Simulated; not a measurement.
# The cost of calculations on C3H5FSi

C3H5FSi (SMILES FC1C=C1[SiH3]) has 10 atoms, and is taken here as neutral and with spin multiplicity 1. A run at the CCSD(T)/def2-TZVPP level (236 basis functions) finished in 1.7 min, on 4 threads of an Arm Neoverse V2. Every run below took under five minutes.

Neighbour distances include: Si–C 1.84 Å, C–F 1.38 Å, C–C 1.31 to 1.48 Å, Si–H 1.48 Å. Single points, run with an electronic-structure code. Each one ran with 4 threads of an Arm Neoverse V2.

| Method | Basis | Energy (hartree) | Correlation energy (hartree) | HOMO–LUMO gap (eV) | Dipole (D) | Wall time | Notes |
| --- | --- | --- | --- | --- | --- | --- | --- |
| PBE-D4 | def2-TZVPP (236 functions) | −506.27320 | – | 4.78 | 1.93 | 1.9 s | also forces |
| r²SCAN-D4 | def2-TZVPP (236 functions) | −506.52924 | – | 5.25 | 2.01 | 4.0 s | also forces |
| PBE0-D4 | def2-TZVPP (236 functions) | −506.31217 | – | 7.22 | – | 2.3 s |  |
| ωB97M-V | def2-TZVPP (236 functions) | −506.56706 | – | 11.60 | 2.10 | 9.0 s | also forces |
| ωB97X-V | def2-TZVPP (236 functions) | −506.55560 | – | 11.84 | – | 6.0 s |  |
| B2PLYP | def2-TZVPP (236 functions) | −506.38573 | – | – | – | 4.4 s | 9 frozen orbitals |
| MP2 | def2-QZVPP (448 functions) | −505.81937 | −0.90710 | – | – | 17 s | 9 frozen orbitals |
| CCSD(T) | def2-TZVPP (236 functions) | −505.80841 | −0.91451 | – | – | 1.7 min | 9 frozen orbitals |

With matching settings and hardware, r²SCAN-D4/def2-TZVPP took about 2.1 times as long as PBE-D4/def2-TZVPP, and ωB97M-V/def2-TZVPP about 4.7 times. No ratio to PBE-D4/def2-TZVPP is drawn for the other higher levels, since the runs differ in settings.

The CCSD(T)/def2-TZVPP run was launched with `dft run in.yaml --threads 4 --pin off --events-out ev --progress --plain --max-ram 10444MiB`.

Times are wall-clock times, each measured once on a host shared with other jobs, which makes it rough. The times of the program are those of a development build of December 2026. Unless noted, its times include a search for a lower state from other starts. The results hold for the settings shown, and need not be converged.
